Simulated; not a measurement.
# C4H8GeN2 at 4 levels of theory: results, times and hardware

C4H8GeN2 (SMILES Cc1ncc[n]1[GeH3]) has 15 atoms, and is taken here as neutral and with spin multiplicity 1. A run at the CCSD(T)/def2-SVP level (156 basis functions) finished in 1.9 min, on 2 threads of an Arm Neoverse V2. Every run below took under five minutes.

Neighbour distances include: Ge–N 1.88 Å, C–N 1.32 to 1.39 Å, C–C 1.37 to 1.49 Å, Ge–H 1.53 to 1.54 Å. Single points, computed with an electronic-structure code. Hardware for each run: 2 threads of an Arm Neoverse V2.

| Method | Basis | Energy (hartree) | Correlation energy (hartree) | HOMO–LUMO gap (eV) | Dipole (D) | Wall time | Notes |
| --- | --- | --- | --- | --- | --- | --- | --- |
| PBE0 | def2-SVPD (222 functions) | −2342.73774 | – | 6.24 | 3.95 | 17 s | also forces |
| MP2 | def2-TZVPP (346 functions) | −2341.80655 | −1.31526 | – | – | 25 s | 15 frozen orbitals |
| CCSD(T) | def2-SVP (156 functions) | −2341.11459 | −1.18163 | – | – | 1.9 min | 15 frozen orbitals |

No ratio to PBE0/def2-SVPD is drawn for MP2/def2-TZVPP or CCSD(T)/def2-SVP, since the runs differ in settings.

Another geometry was used too. Neighbour distances include: Ge–N 1.83 Å, C–N 1.30 to 1.38 Å, C–C 1.36 to 1.48 Å, Ge–H 1.49 to 1.50 Å. Single point, computed with an electronic-structure code. Settings: def2-SVP (156 functions); no search from other starts. r²SCAN-D4 took 4.8 s on 2 threads of an Arm Neoverse V2. Result: energy −2343.13239 hartree, HOMO–LUMO gap 5.31 eV.

The CCSD(T)/def2-SVP run was launched with `dft run input.yaml --threads 2 --pin off --max-ram 5220MiB --events-out events.jsonl --progress --plain --runs-dir runs`.

Times are wall-clock times, each measured once on a host shared with other jobs, which makes it rough. The times of the program are those of a development build of December 2026. Unless noted, its times include a search for a lower state from other starts. Results belong to these settings; their convergence is not shown here.
